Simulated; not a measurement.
# The cost of calculations on C2H3NS

C2H3NS (SMILES N=C1CS1) has 7 atoms, and is taken here as neutral and with spin multiplicity 1. A run at the CCSD(T)/def2-TZVPP level (177 basis functions) finished in 40 s, on 2 threads of an Arm Neoverse V1.

Neighbour distances include: C–S 1.73 to 1.85 Å, C–N 1.25 Å, C–C 1.46 Å, N–H 1.02 Å. Single points, run with an electronic-structure code. Each run used 2 threads of an Arm Neoverse V1.

| Method | Basis | Energy (hartree) | Correlation energy (hartree) | HOMO–LUMO gap (eV) | Dipole (D) | Wall time | Notes |
| --- | --- | --- | --- | --- | --- | --- | --- |
| BLYP-D4 | def2-TZVPP (177 functions) | −530.94053 | – | 4.53 | – | 1.8 s |  |
| revPBE-D4 | def2-TZVPP (177 functions) | −530.89018 | – | 4.62 | – | 1.8 s |  |
| B97M-V | def2-TZVPP (177 functions) | −530.86787 | – | 5.14 | – | 8.5 s |  |
| r²SCAN-D4 | def2-TZVPP (177 functions) | −530.87271 | – | 5.08 | 2.95 | 4.6 s | also forces |
| CAM-B3LYP-D4 | def2-TZVPP (177 functions) | −530.91515 | – | 9.12 | – | 2.7 s |  |
| HSE06-D4 | def2-TZVPP (177 functions) | −530.66857 | – | 5.97 | – | 2.7 s |  |
| PBE0-D4 | def2-TZVPP (177 functions) | −530.68320 | – | 6.75 | – | 2.6 s |  |
| B2PLYP | def2-TZVPP (177 functions) | −530.73423 | – | – | – | 4.3 s | 8 frozen orbitals |
| MP2 | def2-QZVPP (331 functions) | −530.22571 | −0.74499 | – | – | 14 s | 8 frozen orbitals |
| RPA@PBE | def2-TZVPP (177 functions) | −530.53241 | −1.11344 | – | – | 4.0 s | 8 frozen orbitals |
| CCSD(T) | def2-TZVPP (177 functions) | −530.22009 | −0.75636 | – | – | 40 s | 8 frozen orbitals |

On like hardware and at like settings, B2PLYP/def2-TZVPP took about 2.4 times as long as BLYP-D4/def2-TZVPP, RPA@PBE/def2-TZVPP about 2.3 times and CCSD(T)/def2-TZVPP about 23 times. No ratio to BLYP-D4/def2-TZVPP is drawn for r²SCAN-D4/def2-TZVPP or MP2/def2-QZVPP, since the runs differ in settings.

The CCSD(T)/def2-TZVPP run was launched with `dft run in.yaml --threads 2 --pin off --events-out ev --progress --plain --max-ram 4352MiB`.

Each time is the wall time of a single run on a host shared with other jobs, which makes it rough. The times of the program are those of a development build of December 2026. Unless noted, its times include a search for a lower state from other starts. The results hold for the settings shown, and need not be converged.
